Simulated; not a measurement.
# B10: results and run times by method

B10 has 10 atoms, and is taken here with a charge of −1 and with spin multiplicity 2. A run at the PBE0-D4/def2-TZVP level (310 basis functions) finished in 18 s, on 4 threads of an Arm Neoverse V2.

Neighbour distances: B–B 1.55 to 1.99 Å. Single points, run with an electronic-structure code. Settings: def2-TZVP (310 functions); unrestricted; no search from other starts. Each run used 4 threads of an Arm Neoverse V2.

| Method | Energy (hartree) | Wall time | Notes |
| --- | --- | --- | --- |
| PBE-D4 | −247.99647 | 8.0 s | started from an earlier run |
| r²SCAN-D4 | −248.21255 | 18 s | started from an earlier run |
| PBE0-D4 | −248.02066 | 18 s |  |

No ratio to PBE-D4 is drawn for r²SCAN-D4 or PBE0-D4, because of different settings or a start from an earlier run. ⟨S²⟩ of the unrestricted determinant reaches 1.03, against 0.75 for a pure spin state.

The PBE0-D4 run was launched with `dft run in.yaml --threads 4 --pin off --events-out ev --progress --plain --max-ram 6963MiB`.

Each time is the wall time of a single run on a host shared with other jobs, which makes it rough. The times of the program are those of a development build of December 2026. Results belong to these settings; their convergence is not shown here.
